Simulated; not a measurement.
C2H3F2Ga: results and run times by method

C2H3F2Ga has 8 atoms, and is taken here as neutral and with spin multiplicity 1. A run at the CCSD(T)/def2-TZVPP level (214 basis functions) needed 2.5 min, on 4 threads of an Arm Neoverse V1. Every run below took under five minutes.

Neighbour distances: C–F 1.31 Å, C–C 1.32 Å, Ga–H 1.68 Å, C–H 1.08 Å. No bond of normal length joins C2H2F2 and GaH, which come within 2.83 Å. Single points, computed with an electronic-structure code. Each one ran with 4 threads of an Arm Neoverse V1.

Method     Basis                       Energy (hartree)  Correlation energy (hartree)  HOMO–LUMO gap (eV)  Dipole (D)  Wall time  Notes
PBE-D4     def2-TZVPP (214 functions)  −2202.03690       –                             2.51                1.17        2.2 s      also forces
r²SCAN-D4  def2-TZVPP (214 functions)  −2202.46811       –                             2.90                1.28        4.3 s      also forces
B3LYP-D4   def2-TZVPP (214 functions)  −2202.67773       –                             3.85                1.13        4.0 s      also forces
PBE0-D4    def2-TZVPP (214 functions)  −2202.07485       –                             4.21                –           3.5 s
ωB97X-V    def2-TZVPP (214 functions)  −2202.33606       –                             8.26                –           7.5 s
B2PLYP     def2-TZVPP (214 functions)  −2202.06725       –                             –                   –           5.5 s      13 frozen orbitals
MP2        def2-QZVPP (407 functions)  −2201.05615       −1.34401                      –                   –           20 s       13 frozen orbitals
CCSD(T)    def2-TZVPP (214 functions)  −2200.74548       −1.08557                      –                   –           2.5 min    13 frozen orbitals

With matching settings and hardware, r²SCAN-D4/def2-TZVPP took about 1.9 times as long as PBE-D4/def2-TZVPP, and B3LYP-D4/def2-TZVPP about 1.8 times. No ratio to PBE-D4/def2-TZVPP is drawn for the other higher levels, since the runs differ in settings.

The CCSD(T)/def2-TZVPP run was launched with:
    dft run in.yaml --threads 4 --pin off --events-out ev --progress --plain --max-ram 10444MiB

Times are wall-clock times, each measured once on a host shared with other jobs, which makes it rough. The times of the program are those of a development build of December 2026. Unless noted, its times include a search for a lower state from other starts. The results hold for the settings shown, and need not be converged.
